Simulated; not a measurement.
# What BLYP and CCSD(T) cost for C3H9FZr

C3H9FZr (SMILES [CH3][Zr]([CH3])([CH3])[F]) has 14 atoms, and is taken here as neutral and with spin multiplicity 1. A run at the CCSD(T)/def2-TZVPP level (306 basis functions) finished in 36 min, on 4 threads of an AMD EPYC.

Neighbour distances: Zr–F 1.90 Å, Zr–C 2.21 to 2.22 Å, C–H 1.10 Å. Single points, computed with an electronic-structure code. Settings: core potential. Each run used 4 threads of an AMD EPYC.

| Method | Basis | Energy (hartree) | Correlation energy (hartree) | HOMO–LUMO gap (eV) | Dipole (D) | Wall time | Notes |
| --- | --- | --- | --- | --- | --- | --- | --- |
| BLYP-D4 | def2-TZVPP (306 functions) | −266.72026 | – | 4.38 | – | 8.0 s |  |
| revPBE-D4 | def2-TZVPP (306 functions) | −266.80562 | – | 4.46 | – | 6.5 s |  |
| B97M-V | def2-TZVPP (306 functions) | −266.79120 | – | 5.05 | – | 20 s |  |
| r²SCAN-D4 | def2-TZVPP (306 functions) | −266.71983 | – | 4.95 | 1.27 | 13 s | also forces |
| HSE06-D4 | def2-TZVPP (306 functions) | −266.54022 | – | 5.93 | – | 14 s |  |
| PBE0-D4 | def2-TZVPP (306 functions) | −266.55391 | – | 6.72 | – | 12 s |  |
| r²SCAN0-D4 | def2-TZVPP (306 functions) | −266.65435 | – | 7.06 | – | 15 s |  |
| PBE-QIDH | def2-TZVPP (306 functions) | −266.45835 | – | – | – | 23 s | 4 frozen orbitals |
| MP2 | def2-QZVPP (579 functions) | −266.25847 | −1.25945 | – | – | 70 s | 4 frozen orbitals |
| RPA@PBE | def2-TZVPP (306 functions) | −266.76485 | −1.85227 | – | – | 17 s | 4 frozen orbitals |
| CCSD(T) | def2-TZVPP (306 functions) | −266.22259 | −1.23849 | – | – | 36 min | 4 frozen orbitals |

At the same numerical settings on the same kind of machine, PBE-QIDH/def2-TZVPP took about 2.8 times as long as BLYP-D4/def2-TZVPP, RPA@PBE/def2-TZVPP about 2.1 times and CCSD(T)/def2-TZVPP about 270 times. No ratio to BLYP-D4/def2-TZVPP is drawn for r²SCAN-D4/def2-TZVPP or MP2/def2-QZVPP, since the runs differ in settings.

The CCSD(T)/def2-TZVPP run was launched with `dft run in.yaml --threads 4 --pin off --events-out ev --progress --plain --max-ram 11315MiB`.

Each time is the wall time of a single run on a shared host, where other jobs can slow it. The times of the program are those of a development build of December 2026. Unless noted, its times include a search for a lower state from other starts. The results hold for the settings shown, and need not be converged.
